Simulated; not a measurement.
# Timings for La2Au3Sb: PBE and r²SCAN

The system is a crystal of composition La2Au3Sb. A run at the r²SCAN level (6 atoms, 8×8×4 k mesh) finished in 2.4 min, on 2 threads of an Intel Xeon at 2.5 GHz (Skylake/Cascade Lake).

Cell: 6 atoms, space group Pmm2, edges of 3.983, 4.660 and 8.468 Å, angles of 90°, 26.20 Å³ per atom. Single points with forces, stress, Bader charges and fields on a grid, computed with an electronic-structure code. Settings: plane waves to 500 eV with PAW; an 8×8×4 k mesh; no spin polarisation. Hardware for each run: 2 threads of an Intel Xeon at 2.5 GHz (Skylake/Cascade Lake).

| Method | Gap (eV) | Pressure (GPa) | Largest force (eV/Å) | Wall time |
| --- | --- | --- | --- | --- |
| PBE | none | −0.5 | 0.049 | 2.2 min |
| r²SCAN | none | −1.7 | 0.088 | 2.4 min |

No cost ratio is given, since the runs differ in settings.

The r²SCAN run was launched with `dft run input.yaml --threads 2 --pin off --max-ram 4096MiB --backend cpu --events-out ev --progress --plain --runs-dir out`.

Each time is the wall time of a single run on a shared host, where other jobs can slow it. The times of the program are those of a development build of December 2026. The results hold for the settings shown, and need not be converged.
